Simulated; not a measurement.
C5H6AlN at 3 levels of theory: results, times and hardware

C5H6AlN (SMILES C#C[CH2][Al]([CH3])[C]#N) has 13 atoms, and is taken here as neutral and with spin multiplicity 1. A run at the CCSD(T)/def2-SVP level (132 basis functions) took 7.8 s, on 2 threads of an AMD EPYC 9R45 (Zen 5). Every run below took under ten seconds.

Neighbour distances: Al–C 1.94 to 1.97 Å, C–N 1.16 Å, C–C 1.21 to 1.45 Å, C–H 1.07 to 1.11 Å. Single points, run with an electronic-structure code. Each one ran with 2 threads of an AMD EPYC 9R45 (Zen 5).

Method   Basis                       Energy (hartree)  Correlation energy (hartree)  Wall time  Notes
MP2      def2-TZVPP (312 functions)  −490.31603        −1.05299                      4.5 s      11 frozen orbitals
CCSD(T)  def2-SVP (132 functions)    −489.84650        −0.94984                      7.8 s      11 frozen orbitals

No cost ratio is given, since the runs differ in settings.

Another geometry was used too. Neighbour distances: Al–C 1.98 to 2.01 Å, C–N 1.15 Å, C–C 1.20 to 1.45 Å, C–H 1.05 to 1.10 Å. Single point, run with an electronic-structure code. Settings: def2-SVP (132 functions); no search from other starts. r²SCAN-D4 took 0.88 s on 2 threads of an AMD EPYC 9R45 (Zen 5). Result: energy −490.81579 hartree, HOMO–LUMO gap 3.76 eV.

The CCSD(T)/def2-SVP run was launched with:
    dft run input.yaml --threads 2 --pin off --max-ram 5220MiB --events-out events.jsonl --progress --plain --runs-dir runs

Times are wall-clock times, each measured once on a shared host, where other jobs can slow it. The times of the program are those of a development build of December 2026. Unless noted, its times include a search for a lower state from other starts. The results hold for the settings shown, and need not be converged.
